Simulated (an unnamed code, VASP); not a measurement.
# How long does r²SCAN take for Fe4N?

The system is a crystal of composition Fe4N. A run at the r²SCAN level (5 atoms, 1×1×1 k mesh) needed 35 s in VASP, with 1 MPI rank on an Intel Xeon Platinum 8375C (Ice Lake).

Cell: 5 atoms, space group Pm-3m, edges of 3.674 Å, angles of 90°, 9.92 Å³ per atom. Single points with forces, stress and populations, run with the unnamed code. Settings: plane waves to 420 eV with PAW; a 12×12×12 k mesh; spin-polarised. Each run used 2 threads of an Intel Xeon at 2.7 GHz.
- LDA: no gap, pressure −7.8 GPa, net moment 6.80 μB
- PBE: no gap, pressure 13.2 GPa, net moment 7.54 μB

Cell: 5 atoms, space group Pm-3m, edges of 3.674 Å, angles of 90°, 9.92 Å³ per atom. Single point with forces, stress and populations, computed with VASP 6.6.1. Settings: plane waves to 660 eV with PAW (Fe, N); a 1×1×1 k mesh; spin-polarised. r²SCAN took 35 s with 1 MPI rank on an Intel Xeon Platinum 8375C (Ice Lake). Result: pressure 31.5 GPa, net moment 11.00 μB.

The time of r²SCAN includes a first step with PBE, which took 13 s.

Each step of the r²SCAN run was launched with `mpirun -np 1 vasp_gam > vasp.out`.

Each time is the wall time of a single run on a host shared with other jobs, which makes it rough. The unnamed code was a development build of December 2026. The 1×1×1 mesh is coarse, and a denser one would cost more. Results belong to these settings; their convergence is not shown here.
